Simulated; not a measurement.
# How long does PBE0 take for CH3FSnTe?

CH3FSnTe (SMILES C[Te]#[Sn][F]) has 7 atoms, and is taken here as neutral and with spin multiplicity 3, which need not be its ground state. A run at the PBE0/def2-TZVPD level (219 basis functions) finished in 4.6 min, on 1 thread of an AMD EPYC (Zen 3). Every run below took under five minutes.

Neighbour distances: Sn–Te 2.76 Å, Sn–F 1.98 Å, C–Te 2.17 Å, C–H 1.10 Å. Single point, computed with an electronic-structure code. Settings: def2-TZVPD (219 functions); unrestricted; core potential. PBE0 took 4.6 min on 1 thread of an AMD EPYC (Zen 3). Result: energy −622.01095 hartree.

Another geometry was used too. Neighbour distances: Sn–Te 2.75 Å, Sn–F 2.06 Å, C–Te 2.18 Å, C–H 1.08 Å. Single point, computed with an electronic-structure code. Settings: def2-SVP (95 functions); unrestricted; no search from other starts; core potential. r²SCAN-D4 took 25 s on 1 thread of an AMD EPYC (Zen 3). Result: energy −622.06074 hartree.

The PBE0/def2-TZVPD run was launched with `dft run input.yaml --threads 1 --pin off --max-ram 2610MiB --events-out events.jsonl --progress --plain --runs-dir runs`.

Each time is the wall time of a single run on a host shared with other jobs, which makes it rough. The times of the program are those of a development build of December 2026. Unless noted, its times include a search for a lower state from other starts. The results hold for the settings shown, and need not be converged.
